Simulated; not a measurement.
What PBE and B3LYP cost for Cu6O4

Cu6O4 has 10 atoms, and is taken here with a charge of −1 and with spin multiplicity 4, which need not be its ground state. A run at the B3LYP-D4/def2-SVP level (242 basis functions) took 75 s, on 4 threads of an Arm Neoverse V1, building on an earlier run. Every run below took under five minutes.

Neighbour distances: Cu–Cu 2.53 Å, Cu–O 1.92 Å. Single points, computed with an electronic-structure code. Settings: def2-SVP (242 functions); unrestricted; no search from other starts; started from an earlier run. Hardware for each run: 4 threads of an Arm Neoverse V1.

Method     Energy (hartree)  Wall time
PBE-D4     −10140.90817      62 s
revPBE-D4  −10141.98018      66 s
r²SCAN-D4  −10142.47194      56 s
B3LYP-D4   −10142.88681      75 s
PBE0-D4    −10140.81002      83 s

No ratio to PBE-D4 is drawn for r²SCAN-D4, B3LYP-D4 or PBE0-D4, because of a start from an earlier run. The highest filled level lies above zero in at least one run, where the extra charge is then held only by the finite basis.

The B3LYP-D4 run was launched with:
    dft run in.yaml --threads 4 --pin off --events-out ev --progress --plain --max-ram 6963MiB

Times are wall-clock times, each measured once on a host shared with other jobs, which makes it rough. The times of the program are those of a development build of December 2026. Results belong to these settings; their convergence is not shown here.
